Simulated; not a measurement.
What r²SCAN and CCSD(T) cost for GeSiH4Br2

GeSiH4Br2 (SMILES [SiH3][GeH]([Br])[Br]) has 8 atoms, and is taken here as neutral and with spin multiplicity 1. A run at the CCSD(T)/def2-SVP level (134 basis functions) needed 51 s, on 2 threads of an Intel Xeon at 2.5 GHz (Skylake/Cascade Lake). Every run below took under a minute.

Neighbour distances: Ge–Br 2.32 Å, Ge–Si 2.38 Å, Ge–H 1.54 Å, Si–H 1.49 Å. Single points, run with an electronic-structure code. Each run used 2 threads of an Intel Xeon at 2.5 GHz (Skylake/Cascade Lake).

Method   Basis                       Energy (hartree)  Correlation energy (hartree)  Wall time  Notes
MP2      def2-TZVPP (242 functions)  −7512.49698       −0.92606                      20 s       32 frozen orbitals
CCSD(T)  def2-SVP (134 functions)    −7511.40038       −0.83243                      51 s       32 frozen orbitals

No cost ratio is given, since the runs differ in settings.

Another geometry was used too. Neighbour distances: Ge–Br 2.34 Å, Ge–Si 2.41 Å, Ge–H 1.55 Å, Si–H 1.46 Å. Single point, run with an electronic-structure code. Settings: def2-SVP (134 functions); no search from other starts. r²SCAN-D4 took 4.8 s on 2 threads of an Intel Xeon at 2.5 GHz (Skylake/Cascade Lake). Result: energy −7516.27431 hartree, HOMO–LUMO gap 5.00 eV.

The CCSD(T)/def2-SVP run was launched with:
    dft run input.yaml --threads 2 --pin off --max-ram 5220MiB --events-out events.jsonl --progress --plain --runs-dir runs

Times are wall-clock times, each measured once on a host shared with other jobs, which makes it rough. The program was a development build of December 2026, and later builds may differ in speed. Unless noted, its times include a search for a lower state from other starts. Results belong to these settings; their convergence is not shown here.
